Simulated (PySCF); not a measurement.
# C2H12BNO2Si2 at 2 levels of theory: results, times and hardware

C2H12BNO2Si2 (SMILES COB(OC)[SiH](N)[SiH3]) has 20 atoms, and is taken here as neutral and with spin multiplicity 1. An NMR calculation at the PBE0/pcSseg-1 level (210 basis functions) took 29 s in PySCF, on 1 thread of an Arm Neoverse V2. Every run below took under five minutes.

Neighbour distances include: Si–Si 2.36 Å, Si–N 1.74 Å, B–Si 2.03 Å, C–O 1.40 to 1.41 Å. TDDFT calculation with polarisability, computed with PySCF 2.14.0 (with in-house routines). Settings: def2-SVPD (270 functions); density fitting; continuum solvent, cyclohexane. CAM-B3LYP (6 singlets) took 61 s on 1 thread of an Arm Neoverse V2. Result: lowest singlet excitation 5.66 eV, HOMO–LUMO gap 8.86 eV.

The geometry is the same as above. NMR calculation, run with PySCF 2.14.0 (with in-house routines). Settings: pcSseg-1 (210 functions); density fitting; continuum solvent, methanol. PBE0 took 29 s on 1 thread of an Arm Neoverse V2. Result: mean C shielding 130.6 ppm, mean H shielding 28.10 ppm, HOMO–LUMO gap 6.61 eV.

Each time is the wall time of a single run on a host shared with other jobs, which makes it rough. The results hold for the settings shown, and need not be converged.
